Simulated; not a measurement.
# The cost of calculations on C2H4Li

C2H4Li (SMILES [LiH]1[CH][CH2]1) has 7 atoms, and is taken here as neutral and with spin multiplicity 2. A run at the r²SCAN-D4/def2-SVP level (57 basis functions) took 1.4 s, on 2 threads of an Arm Neoverse V2. Every run below took under ten seconds.

Neighbour distances: C–C 1.30 Å, Li–C 2.05 to 2.41 Å, C–H 1.07 to 1.09 Å, Li–H 1.41 Å. Single points, run with an electronic-structure code. Settings: unrestricted. Hardware for each run: 2 threads of an Arm Neoverse V2.

| Method | Basis | Energy (hartree) | Wall time | Notes |
| --- | --- | --- | --- | --- |
| r²SCAN-D4 | def2-SVP (57 functions) | −85.85972 | 1.4 s | no search from other starts |
| HF | STO-3G (19 functions) | −84.31438 | 0.08 s |  |

No ratio is drawn from the two times, since the runs differ in settings. ⟨S²⟩ of the unrestricted determinant reaches 1.05, against 0.75 for a pure spin state.

The r²SCAN-D4/def2-SVP run was launched with `dft run input.yaml --threads 2 --pin off --max-ram 4350MiB --events-out events.jsonl --progress --plain --runs-dir runs`.

Each time is the wall time of a single run on a host shared with other jobs, which makes it rough. The program was a development build of December 2026, and later builds may differ in speed. Unless noted, its times include a search for a lower state from other starts. Results belong to these settings; their convergence is not shown here.
